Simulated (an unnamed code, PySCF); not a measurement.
# C4H8O at 2 levels of theory: results, times and hardware

C4H8O has 13 atoms, and is taken here with a charge of +1 and with spin multiplicity 2. A run at the B3LYP-D4/def2-mTZVP level (124 basis functions) finished in 3.0 s in the unnamed code, on 4 threads of an Arm Neoverse V1.

Neighbour distances: C–O 1.42 Å, C–C 1.33 to 1.51 Å, O–H 0.96 Å, C–H 1.08 to 1.10 Å. Single point, run with the unnamed code. Settings: def2-mTZVP (124 functions); unrestricted. B3LYP-D4 took 3.0 s on 4 threads of an Arm Neoverse V1. Result: energy −232.16831 hartree.

Another geometry was used too. Neighbour distances: C–O 1.40 Å, C–C 1.33 to 1.53 Å, O–H 0.96 Å, C–H 1.09 to 1.11 Å. Single point, run with PySCF 2.14.0 (with in-house routines). Settings: ma-def2-TZVP (223 functions); unrestricted; density fitting; ωB97X-D3(BJ). Result: energy −232.26432 hartree.

The B3LYP-D4/def2-mTZVP run was launched with `dft run in.yaml --threads 4 --pin off --events-out ev --progress --plain --max-ram 10444MiB`.

Each time is the wall time of a single run on a shared host, where other jobs can slow it. The times of the unnamed code are those of a development build of December 2026. Unless noted, its times include a search for a lower state from other starts. The results hold for the settings shown, and need not be converged.
